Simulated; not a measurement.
# How long does CCSD(T) take for C5H10O?

C5H10O (SMILES C=C(O)CCC) has 16 atoms, and is taken here as neutral and with spin multiplicity 1. A run at the CCSD(T)/def2-SVP level (134 basis functions) took 1.8 min, on 2 threads of an AMD EPYC (Zen 3). Every run below took under five minutes.

Neighbour distances: C–O 1.36 Å, C–C 1.35 to 1.53 Å, O–H 0.97 Å, C–H 1.09 to 1.11 Å. Single points, run with an electronic-structure code. Each run used 2 threads of an AMD EPYC (Zen 3).
- MP2 (def2-TZVPP, 326 functions; 6 frozen orbitals): 47 s; energy −271.20563 hartree, correlation energy −1.09165 hartree
- CCSD(T) (def2-SVP, 134 functions; 6 frozen orbitals): 1.8 min; energy −270.79057 hartree, correlation energy −0.98188 hartree

No cost ratio is given, since the runs differ in settings.

Another geometry was used too. Neighbour distances: C–O 1.36 Å, C–C 1.33 to 1.53 Å, O–H 0.96 Å, C–H 1.07 to 1.09 Å. Single point, computed with an electronic-structure code. Settings: def2-SVP (134 functions); no search from other starts. r²SCAN-D4 took 7.5 s on 2 threads of an AMD EPYC (Zen 3). Result: energy −271.39306 hartree, HOMO–LUMO gap 5.67 eV.

The CCSD(T)/def2-SVP run was launched with `dft run input.yaml --threads 2 --pin off --max-ram 5220MiB --events-out events.jsonl --progress --plain --runs-dir runs`.

Times are wall-clock times, each measured once on a host shared with other jobs, which makes it rough. The program was a development build of December 2026, and later builds may differ in speed. Unless noted, its times include a search for a lower state from other starts. Results belong to these settings; their convergence is not shown here.
